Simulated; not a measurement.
# The cost of calculations on NiAl2

NiAl2 has 3 atoms, and is taken here as neutral and with spin multiplicity 1. A run at the PBE0-D4/def2-TZVPD level (134 basis functions) needed 2.0 s, on 4 threads of an Arm Neoverse V2, building on an earlier run. Every run below took under ten seconds.

Neighbour distances: Ni–Al 2.23 Å, Al–Al 2.55 Å. Single points, computed with an electronic-structure code. Settings: def2-TZVPD (134 functions); no search from other starts; started from an earlier run. Each one ran with 4 threads of an Arm Neoverse V2.

| Method | Energy (hartree) | HOMO–LUMO gap (eV) | Wall time |
| --- | --- | --- | --- |
| PBE-D4 | −1992.71511 | 1.01 | 1.2 s |
| r²SCAN-D4 | −1993.11740 | 1.19 | 2.4 s |
| PBE0-D4 | −1992.69608 | 2.46 | 2.0 s |

No ratio to PBE-D4 is drawn for r²SCAN-D4 or PBE0-D4, because of a start from an earlier run.

The PBE0-D4 run was launched with `dft run in.yaml --threads 4 --pin off --events-out ev --progress --plain --max-ram 3916MiB`.

Each time is the wall time of a single run on a shared host, where other jobs can slow it. The times of the program are those of a development build of December 2026. The results hold for the settings shown, and need not be converged.
